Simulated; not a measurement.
# What HF and r²SCAN cost for NaGePNH5

NaGePNH5 has 9 atoms, and is taken here as neutral and with spin multiplicity 1. A run at the r²SCAN-D4/def2-SVP level (104 basis functions) needed 3.9 s, on 2 threads of an Intel Xeon at 2.5 GHz (Skylake/Cascade Lake). Every run below took under ten seconds.

Neighbour distances include: Na–Ge 2.88 Å, Ge–N 1.85 Å, Na–P 3.41 Å, P–N 1.72 Å. Single points, run with an electronic-structure code. Each run used 2 threads of an Intel Xeon at 2.5 GHz (Skylake/Cascade Lake).
- r²SCAN-D4 (def2-SVP, 104 functions; no search from other starts): 3.9 s; energy −2637.76313 hartree
- HF (STO-3G, 46 functions): 0.67 s; energy −2605.01413 hartree

No cost ratio is given, since the runs differ in settings.

The r²SCAN-D4/def2-SVP run was launched with `dft run input.yaml --threads 2 --pin off --max-ram 4350MiB --events-out events.jsonl --progress --plain --runs-dir runs`.

Each time is the wall time of a single run on a shared host, where other jobs can slow it. The program was a development build of December 2026, and later builds may differ in speed. Unless noted, its times include a search for a lower state from other starts. Results belong to these settings; their convergence is not shown here.
